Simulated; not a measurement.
# How long does r²SCAN take for C2H4Na?

C2H4Na (SMILES [CH2][CH2].[Na]) has 7 atoms, and is taken here as neutral and with spin multiplicity 2. A run at the r²SCAN-D4/def2-SVP level (63 basis functions) finished in 4.8 s, on 1 thread of an AMD EPYC (Zen 3).

Neighbour distances: C–C 1.35 Å, C–H 1.08 Å. No bond of normal length joins C2H4 and Na, which come within 3.14 Å. Single points, run with an electronic-structure code. Settings: unrestricted. Each one ran with 1 thread of an AMD EPYC (Zen 3).

| Method | Basis | Energy (hartree) | Wall time | Notes |
| --- | --- | --- | --- | --- |
| r²SCAN-D4 | def2-SVP (63 functions) | −240.65749 | 4.8 s | no search from other starts |
| HF | STO-3G (23 functions) | −236.75776 | 0.53 s |  |

No cost ratio is given, since the runs differ in settings.

The r²SCAN-D4/def2-SVP run was launched with `dft run input.yaml --threads 1 --pin off --max-ram 2610MiB --events-out events.jsonl --progress --plain --runs-dir runs`.

Each time is the wall time of a single run on a host shared with other jobs, which makes it rough. The times of the program are those of a development build of December 2026. Unless noted, its times include a search for a lower state from other starts. The results hold for the settings shown, and need not be converged.
